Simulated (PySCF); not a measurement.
# The cost of calculations on C5H8SSi

C5H8SSi (SMILES CSC1=CC=C[SiH2]1) has 15 atoms, and is taken here as neutral and with spin multiplicity 1. An NMR calculation at the PBE0/pcSseg-1 level (173 basis functions) took 18 s in PySCF, on 1 thread of an AMD EPYC 9R45 (Zen 5). Every run below took under a minute.

Neighbour distances include: C–S 1.73 to 1.80 Å, Si–C 1.86 to 1.90 Å, C–C 1.35 to 1.47 Å, Si–H 1.50 Å. NMR calculations, run with PySCF 2.14.0 (with in-house routines). Settings: pcSseg-1 (173 functions); density fitting. Each one ran with 1 thread of an AMD EPYC 9R45 (Zen 5).

| Method | Mean C shielding (ppm) | Mean H shielding (ppm) | HOMO–LUMO gap (eV) | Wall time | Notes |
| --- | --- | --- | --- | --- | --- |
| PBE | 62.0 | 26.72 | 2.52 | 18 s |  |
| PBE0 | 64.2 | 26.81 | 4.28 | 18 s | also field gradients, a triplet excitation and fields on a grid |

No cost ratio is given, since the runs differ in settings.

Each time is the wall time of a single run on a shared host, where other jobs can slow it. Results belong to these settings; their convergence is not shown here.
